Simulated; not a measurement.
# How long does r²SCAN take for C5H11FO?

C5H11FO (SMILES CCC(F)CCO) has 18 atoms, and is taken here as neutral and with spin multiplicity 1. A run at the r²SCAN-D4/def2-SVP level (153 basis functions) took 1.6 s, on 4 threads of an Arm Neoverse V2. Every run below took under ten seconds.

Neighbour distances include: C–F 1.39 Å, C–O 1.41 Å, C–C 1.52 to 1.53 Å, O–H 0.96 Å. Single points, computed with an electronic-structure code. Hardware for each run: 4 threads of an Arm Neoverse V2.

| Method | Basis | Energy (hartree) | Wall time | Notes |
| --- | --- | --- | --- | --- |
| r²SCAN-D4 | def2-SVP (153 functions) | −371.73371 | 1.6 s | no search from other starts |
| HF | STO-3G (46 functions) | −365.31999 | 0.16 s |  |

No cost ratio is given, since the runs differ in settings.

The r²SCAN-D4/def2-SVP run was launched with `dft run input.yaml --threads 4 --pin off --max-ram 7830MiB --events-out events.jsonl --progress --plain --runs-dir runs`.

Times are wall-clock times, each measured once on a host shared with other jobs, which makes it rough. The times of the program are those of a development build of December 2026. Unless noted, its times include a search for a lower state from other starts. The results hold for the settings shown, and need not be converged.
